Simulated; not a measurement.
# The cost of calculations on CH2ClFGa

CH2ClFGa has 6 atoms, and is taken here with a charge of −1 and with spin multiplicity 1. A run at the r²SCAN-D4/def2-SVPD level (124 basis functions) finished in 2.5 s, on 2 threads of an Arm Neoverse V2. Every run below took under ten seconds.

Neighbour distances: Ga–F 2.07 Å, Ga–C 1.86 Å, Cl–H 1.31 Å, C–H 1.14 Å. No bond of normal length joins CHFGa and HCl, which come within 1.59 Å. Single points, computed with an electronic-structure code. Each run used 2 threads of an Arm Neoverse V2.

| Method | Basis | Energy (hartree) | HOMO–LUMO gap (eV) | Wall time | Notes |
| --- | --- | --- | --- | --- | --- |
| r²SCAN-D4 | def2-SVPD (124 functions) | −2523.58580 | 1.38 | 2.5 s | no search from other starts |
| HF | STO-3G (39 functions) | −2491.71121 | – | 0.28 s |  |

No ratio is drawn from the two times, since the runs differ in settings. The highest filled level lies above zero in at least one run, where the extra charge is then held only by the finite basis.

The r²SCAN-D4/def2-SVPD run was launched with `dft run input.yaml --threads 2 --pin off --max-ram 4350MiB --events-out events.jsonl --progress --plain --runs-dir runs`.

Each time is the wall time of a single run on a shared host, where other jobs can slow it. The program was a development build of December 2026, and later builds may differ in speed. Unless noted, its times include a search for a lower state from other starts. The results hold for the settings shown, and need not be converged.
